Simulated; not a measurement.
# The cost of calculations on IrGa2

The system is a crystal of composition IrGa2. A run at the r²SCAN level (3 atoms, 12×12×6 k mesh) took 14 s, on 1 thread of an Intel Xeon at 2.7 GHz.

Cell: 3 atoms, space group P4/mmm, edges of 2.953, 2.953 and 5.711 Å, angles of 90°, 16.60 Å³ per atom. Single points with forces and stress, computed with an electronic-structure code. Settings: a 12×12×6 k mesh; no spin polarisation. Each one ran with 1 thread of an Intel Xeon at 2.7 GHz.

| Method | Basis | Gap (eV) | Pressure (GPa) | Largest force (eV/Å) | Wall time | Notes |
| --- | --- | --- | --- | --- | --- | --- |
| PBE | PAW, 420 eV | none | 0.0 | 0.004 | 38 s | also bands on a path, DOS, Bader charges and populations |
| r²SCAN | PAW, 500 eV | none | −4.7 | 0.211 | 14 s |  |

No cost ratio is given, since the runs differ in settings.

The r²SCAN run was launched with `dft run input.yaml --threads 1 --pin off --max-ram 2560MiB --backend cpu --events-out ev --progress --plain --runs-dir out`.

Times are wall-clock times, each measured once on a shared host, where other jobs can slow it. The program was a development build of December 2026, and later builds may differ in speed. The results hold for the settings shown, and need not be converged.
